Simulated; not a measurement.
# C8H18O: results and run times by method

C8H18O (SMILES CCCCC(CC)CO) has 27 atoms, and is taken here as neutral and with spin multiplicity 3, which need not be its ground state. A run at the CCSD/def2-TZVP level (387 basis functions) finished in 90 s, on one NVIDIA H100 GPU and 4 threads of an AMD EPYC 7R13 (Zen 3). Every run below took under five minutes.

Neighbour distances: C–O 1.41 Å, C–C 1.52 to 1.53 Å, O–H 0.96 Å, C–H 1.09 to 1.10 Å. Single point, run with an electronic-structure code. Settings: def2-TZVP (387 functions); unrestricted. CCSD (9 frozen orbitals) took 90 s on one NVIDIA H100 GPU and 4 threads of an AMD EPYC 7R13 (Zen 3). Result: energy −389.85983 hartree, correlation energy −1.66694 hartree.

Another geometry was used too. Neighbour distances: C–O 1.42 Å, C–C 1.53 to 1.54 Å, O–H 0.96 Å, C–H 1.09 to 1.10 Å. Single point with forces, run with an electronic-structure code. Settings: def2-TZVP (387 functions); unrestricted. B3LYP-D4 took 34 s on 4 threads of an Intel Xeon at 2.7 GHz. Result: energy −390.85861 hartree, dipole 4.58 D.

The CCSD run was launched with `dft run in.yaml --threads 4 --pin off --events-out ev --progress --plain --max-ram 66560MiB --backend cuda --devices 0, --max-vram 37GiB`.

Each time is the wall time of a single run on a host shared with other jobs, which makes it rough. Other jobs may have used the GPU too. The program was a development build of December 2026, and later builds may differ in speed. Unless noted, its times include a search for a lower state from other starts. Results belong to these settings; their convergence is not shown here.
